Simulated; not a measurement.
# C2H11NOSi2 at 4 levels of theory: results, times and hardware

C2H11NOSi2 (SMILES CCN[SiH2]O[SiH3]) has 17 atoms, and is taken here as neutral and with spin multiplicity 1. A run at the CCSD(T)/def2-SVP level (147 basis functions) needed 28 s, on 4 threads of an Arm Neoverse V1. Every run below took under a minute.

Neighbour distances include: Si–O 1.66 to 1.67 Å, Si–N 1.72 Å, C–N 1.45 Å, C–C 1.52 Å. Single points, run with an electronic-structure code. Hardware for each run: 4 threads of an Arm Neoverse V1.

| Method | Basis | Energy (hartree) | Correlation energy (hartree) | HOMO–LUMO gap (eV) | Dipole (D) | Wall time | Notes |
| --- | --- | --- | --- | --- | --- | --- | --- |
| PBE0 | def2-SVPD (219 functions) | −791.07386 | – | 7.29 | 1.79 | 6.6 s | also forces |
| MP2 | def2-TZVPP (362 functions) | −790.59994 | −1.04954 | – | – | 9.3 s | 14 frozen orbitals |
| CCSD(T) | def2-SVP (147 functions) | −790.02698 | −0.93976 | – | – | 28 s | 14 frozen orbitals |

No ratio to PBE0/def2-SVPD is drawn for MP2/def2-TZVPP or CCSD(T)/def2-SVP, since the runs differ in settings.

Another geometry was used too. Neighbour distances include: Si–O 1.61 to 1.62 Å, Si–N 1.72 Å, C–N 1.44 Å, C–C 1.53 Å. Single point, run with an electronic-structure code. Settings: def2-SVP (147 functions); no search from other starts. r²SCAN-D4 took 2.2 s on 4 threads of an Arm Neoverse V1. Result: energy −791.36240 hartree.

The CCSD(T)/def2-SVP run was launched with `dft run input.yaml --threads 4 --pin off --max-ram 7830MiB --events-out events.jsonl --progress --plain --runs-dir runs`.

Each time is the wall time of a single run on a host shared with other jobs, which makes it rough. The times of the program are those of a development build of December 2026. Unless noted, its times include a search for a lower state from other starts. Results belong to these settings; their convergence is not shown here.
